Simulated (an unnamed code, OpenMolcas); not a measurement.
# Timings for C5H11Cl: PBE and more

C5H11Cl (SMILES CC(C)C(C)Cl) has 17 atoms, and is taken here as neutral and with spin multiplicity 3, which need not be its ground state.

Neighbour distances: C–Cl 1.81 Å, C–C 1.51 to 1.53 Å, C–H 1.09 to 1.10 Å. Single points, run with OpenMolcas 26.06. Settings: 6-31G* (110 functions); unrestricted. Each run used 1 thread of an Arm Neoverse V1.

| Method | Energy (hartree) | Dipole (D) | Wall time |
| --- | --- | --- | --- |
| PBE | −656.61791 | 3.70 | 4.7 min |
| SVWN5 | −653.72408 | 1.25 | 2.4 min |
| M06-L | −657.05106 | 1.65 | 5.9 min |
| r²SCAN | −656.93237 | 1.31 | 6.1 min |
| HF | −654.98058 | 0.46 | 30 s |
| B3LYP | −657.10798 | 1.11 | 7.7 min |
| BHLYP | −656.95635 | 0.63 | 3.6 min |
| PBE0 | −656.69669 | 0.99 | 3.7 min |

With matching settings and hardware, r²SCAN took about 1.3 times as long as PBE, and PBE0 about 0.77 times. A ratio under one can come from fewer iterations or a quieter host. No ratio to PBE is drawn for B3LYP, because of possibly different loads on the hosts.

The geometry is the same as above. Single points, run with the unnamed code. Settings: unrestricted.

| Method | Basis | Energy (hartree) | Correlation energy (hartree) | Hardware | Notes |
| --- | --- | --- | --- | --- | --- |
| B3LYP | 6-31G* (116 functions) | −657.11488 | – | 1 thread, Arm Neoverse V2 |  |
| RPA@PBE | ANO-RCC-VDZP (143 functions) | −657.99448 | −1.50873 | 1 thread, Intel Xeon Platinum 8488C (Sapphire Rapids) | 10 frozen orbitals |

The RPA@PBE/ANO-RCC-VDZP run was launched with `dft run job.yaml --threads 1 --pin off --max-ram 3480MiB --events-out events.jsonl --progress --plain --runs-dir runs`.

Each time is the wall time of a single run on a shared host, where other jobs can slow it. The unnamed code was a development build of December 2026. Results belong to these settings; their convergence is not shown here.
